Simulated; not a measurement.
# C2H4BS: results and run times by method

C2H4BS has 8 atoms, and is taken here with a charge of −1 and with spin multiplicity 1. A run at the CCSD(T)/def2-TZVPPD level (230 basis functions) finished in 33 s, on 2 threads of an AMD EPYC 9R45 (Zen 5). Every run below took under a minute.

Neighbour distances include: C–S 1.67 Å, B–S 1.97 Å, C–C 1.21 Å, C–H 1.06 Å. Single points, run with an electronic-structure code. Settings: def2-TZVPPD (230 functions). Each run used 2 threads of an AMD EPYC 9R45 (Zen 5).
- PBE-D4: 1.2 s; energy −501.38842 hartree
- r²SCAN-D4: 2.1 s; energy −501.60823 hartree
- B3LYP-D4: 1.6 s; energy −501.74214 hartree
- PBE0-D4: 1.6 s; energy −501.42978 hartree, HOMO–LUMO gap 4.96 eV
- ωB97M-V: 4.9 s; energy −501.62588 hartree
- CCSD(T) (8 frozen orbitals): 33 s; energy −500.98430 hartree, correlation energy −0.69442 hartree

On like hardware and at like settings, r²SCAN-D4 took about 1.8 times as long as PBE-D4, ωB97M-V about 4.1 times and CCSD(T) about 28 times.

The CCSD(T) run was launched with `dft run in.yaml --threads 2 --pin off --events-out ev --progress --plain --max-ram 4352MiB`.

Each time is the wall time of a single run on a shared host, where other jobs can slow it. The program was a development build of December 2026, and later builds may differ in speed. Unless noted, its times include a search for a lower state from other starts. Results belong to these settings; their convergence is not shown here.
